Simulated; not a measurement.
# In32AsO46: results and run times by method

The system is a supercell of composition In32AsO46. A run at the HSE06 level (79 atoms, 1×1×1 shifted k mesh) finished in 50 s, on one NVIDIA GB200 GPU and 8 threads of an Arm Neoverse V2. Every run below took under a minute.

Cell: 79 atoms, edges of 10.161 Å, angles of 90°, 13.28 Å³ per atom. Single point with forces, populations and analysis of states, run with an electronic-structure code. Settings: plane waves to 420 eV with PAW; a 1×1×1 shifted k mesh; spin-polarised; symmetry off. HSE06 took 50 s on one NVIDIA GB200 GPU and 8 threads of an Arm Neoverse V2. Result: gap 0.39 eV, largest force 0.199 eV/Å, net moment 1.00 μB.

At one k point in this cell, the results of HSE06 may be off.

Starting cell: 79 atoms, edges of 10.161 Å, angles of 90°, 13.28 Å³ per atom. Its atoms' positions may differ from those above. Relaxation of the atoms, computed with an electronic-structure code. Further output: populations. Settings: plane waves to 420 eV with PAW; a 1×1×1 shifted k mesh; spin-polarised; symmetry off. PBEsol took 8.0 s on one NVIDIA GB200 GPU and 8 threads of an Arm Neoverse V2. Result: gap 0.05 eV, net moment 0.86 μB.

The HSE06 run was launched with `dft run in.yaml --threads 8 --pin off --max-ram 118750MiB --runs-dir r --events-out ev --progress --plain --backend cuda --devices 0, --max-vram 170GiB`.

Times are wall-clock times, each measured once on a host shared with other jobs, which makes it rough. Other jobs may have used the GPU too. The program was a development build of December 2026, and later builds may differ in speed. With spin, its times can include a search for a lower state. Gaps lie between the cell's highest filled and lowest empty level on the k mesh. Results belong to these settings; their convergence is not shown here.
